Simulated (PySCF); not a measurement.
# C5H7F3O: results and run times by method

C5H7F3O (SMILES C=C(CC)OC(F)(F)F) has 16 atoms, and is taken here as neutral and with spin multiplicity 1. An NMR calculation at the PBE0/pcSseg-1 level (188 basis functions) finished in 23 s in PySCF, on 1 thread of an AMD EPYC 7B13 (Zen 3). Every run below took under a minute.

Neighbour distances: C–F 1.33 to 1.35 Å, C–O 1.31 to 1.41 Å, C–C 1.32 to 1.53 Å, C–H 1.07 to 1.09 Å. NMR calculations with field gradients, run with PySCF 2.14.0 (with in-house routines). Settings: density fitting. Hardware for each run: 1 thread of an AMD EPYC 7B13 (Zen 3).
- BP86 (pcSseg-0, 95 functions): 15 s; mean C shielding 96.8 ppm, mean H shielding 30.41 ppm, HOMO–LUMO gap 5.69 eV
- PBE0 (pcSseg-1, 188 functions): 23 s; mean C shielding 98.0 ppm, mean H shielding 29.13 ppm, HOMO–LUMO gap 7.77 eV

No ratio is drawn from the two times, since the runs differ in settings.

Each time is the wall time of a single run on a shared host, where other jobs can slow it. The results hold for the settings shown, and need not be converged.
